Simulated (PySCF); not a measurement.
# What LC-ωPBE and PBE0 cost for C3H3F2S

C3H3F2S (SMILES C=C([S-])C(F)F) has 9 atoms, and is taken here with a charge of −1 and with spin multiplicity 1. An NMR calculation at the PBE0/pcSseg-1 level (124 basis functions) needed 8.2 s in PySCF, on 1 thread of an Arm Neoverse V2. Every run below took under a minute.

Neighbour distances: C–S 1.71 Å, C–F 1.38 Å, C–C 1.34 to 1.50 Å, C–H 1.08 to 1.10 Å. NMR calculations, run with PySCF 2.14.0 (with in-house routines). Settings: density fitting. Each one ran with 1 thread of an Arm Neoverse V2.
- LC-ωPBE (IGLO-II, 163 functions): 18 s; mean C shielding 54.0 ppm, mean H shielding 26.98 ppm, HOMO–LUMO gap 9.53 eV
- PBE0 (pcSseg-1, 124 functions; also field gradients): 8.2 s; mean C shielding 53.7 ppm, mean H shielding 26.42 ppm, HOMO–LUMO gap 5.04 eV

No ratio is drawn from the two times, since the runs differ in settings.

Each time is the wall time of a single run on a host shared with other jobs, which makes it rough. Results belong to these settings; their convergence is not shown here.
